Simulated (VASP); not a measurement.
# Timings for RbPH2O4: PBE and r²SCAN

The system is a periodic cell of composition RbPH2O4. A run at the r²SCAN level (32 atoms, 3×4×3 k mesh) needed 6.2 min in VASP, on one NVIDIA H100 GPU and 4 MPI ranks on an AMD EPYC 7R13 (Zen 3). Every run below took under ten minutes.

Cell: 32 atoms, space group P2_1/c, edges of 8.361, 6.534 and 9.424 Å, angles of 90°, 112.6° and 90°, 14.86 Å³ per atom. Single points with forces, stress and field gradients, run with VASP 6.6.1. Settings: a 3×4×3 k mesh; no spin polarisation.

| Method | Basis | Gap (eV) | Pressure (GPa) | Largest force (eV/Å) | Wall time | Hardware |
| --- | --- | --- | --- | --- | --- | --- |
| PBE | PAW (H, O, P, Rb_sv), 520 eV | 4.48 | 0.3 | 0.208 | 4.5 min | 1 × NVIDIA H100 + 1 MPI rank, AMD EPYC 7R13 (Zen 3) |
| r²SCAN | PAW (H, O, P, Rb_sv), 580 eV | 5.05 | −3.2 | 0.798 | 6.2 min | 1 × NVIDIA H100 + 4 MPI ranks, AMD EPYC 7R13 (Zen 3) |

No cost ratio is given, since the runs differ in hardware and settings. The time of r²SCAN includes a first step with PBE, which took 3.0 min. A busy host probably lengthened the runs of PBE and r²SCAN.

Each step of the r²SCAN run was launched with `mpirun -np 4 vasp_std > vasp.out`.

Times are wall-clock times, each measured once on a shared host, where other jobs can slow it. Other jobs may have used the GPU too. Gaps are read on the k mesh, which can miss the band edges. Results belong to these settings; their convergence is not shown here.
